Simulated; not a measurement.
# C2N2Te: results and run times by method

C2N2Te has 5 atoms, and is taken here with a charge of −1 and with spin multiplicity 2. A run at the PBE0-D4/def2-TZVPD level (207 basis functions) finished in 5.5 s, on 4 threads of an Arm Neoverse V1, building on an earlier run. Every run below took under ten seconds.

Neighbour distances: C–Te 2.07 Å, C–N 1.16 Å. Single points, computed with an electronic-structure code. Settings: def2-TZVPD (207 functions); unrestricted; no search from other starts; core potential; started from an earlier run. Each one ran with 4 threads of an Arm Neoverse V1.
- PBE-D4: 3.5 s; energy −453.57727 hartree
- r²SCAN-D4: 8.5 s; energy −453.79277 hartree
- PBE0-D4: 5.5 s; energy −453.58166 hartree

No ratio to PBE-D4 is drawn for r²SCAN-D4 or PBE0-D4, because of a start from an earlier run. The highest filled level lies above zero in at least one run, where the extra charge is then held only by the finite basis.

The PBE0-D4 run was launched with `dft run in.yaml --threads 4 --pin off --events-out ev --progress --plain --max-ram 3916MiB`.

Each time is the wall time of a single run on a shared host, where other jobs can slow it. The times of the program are those of a development build of December 2026. The results hold for the settings shown, and need not be converged.
